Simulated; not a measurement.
How long does CCSD(T) take for GaSi2H4F?

GaSi2H4F (SMILES F[SiH2][SiH2][Ga]) has 8 atoms, and is taken here as neutral and with spin multiplicity 1. A run at the CCSD(T)/def2-SVP level (102 basis functions) finished in 4.2 s, on 2 threads of an Intel Xeon 6975P-C (Granite Rapids). Every run below took under ten seconds.

Neighbour distances: Ga–Si 2.61 Å, Si–Si 2.33 Å, Si–F 1.63 Å, Si–H 1.50 to 1.51 Å. Single points, run with an electronic-structure code. Each one ran with 2 threads of an Intel Xeon 6975P-C (Granite Rapids).

Method   Basis                       Energy (hartree)  Correlation energy (hartree)  HOMO–LUMO gap (eV)  Dipole (D)  Wall time  Notes
PBE0     def2-TZVPD (216 functions)  −2605.59473       –                             3.50                3.55        4.8 s      also forces
MP2      def2-TZVPP (219 functions)  −2603.68334       −0.69220                      –                   –           3.6 s      20 frozen orbitals
CCSD(T)  def2-SVP (102 functions)    −2603.02791       −0.62489                      –                   –           4.2 s      20 frozen orbitals

No ratio to PBE0/def2-TZVPD is drawn for MP2/def2-TZVPP or CCSD(T)/def2-SVP, since the runs differ in settings.

Another geometry was used too. Neighbour distances: Ga–Si 2.59 Å, Si–Si 2.36 Å, Si–F 1.62 Å, Si–H 1.48 to 1.49 Å. Single point, run with an electronic-structure code. Settings: def2-SVP (102 functions); no search from other starts. r²SCAN-D4 took 0.96 s on 2 threads of an Intel Xeon 6975P-C (Granite Rapids). Result: energy −2605.48899 hartree, HOMO–LUMO gap 2.30 eV.

The CCSD(T)/def2-SVP run was launched with:
    dft run input.yaml --threads 2 --pin off --max-ram 4350MiB --events-out events.jsonl --progress --plain --runs-dir runs

Each time is the wall time of a single run on a host shared with other jobs, which makes it rough. The program was a development build of December 2026, and later builds may differ in speed. Unless noted, its times include a search for a lower state from other starts. Results belong to these settings; their convergence is not shown here.
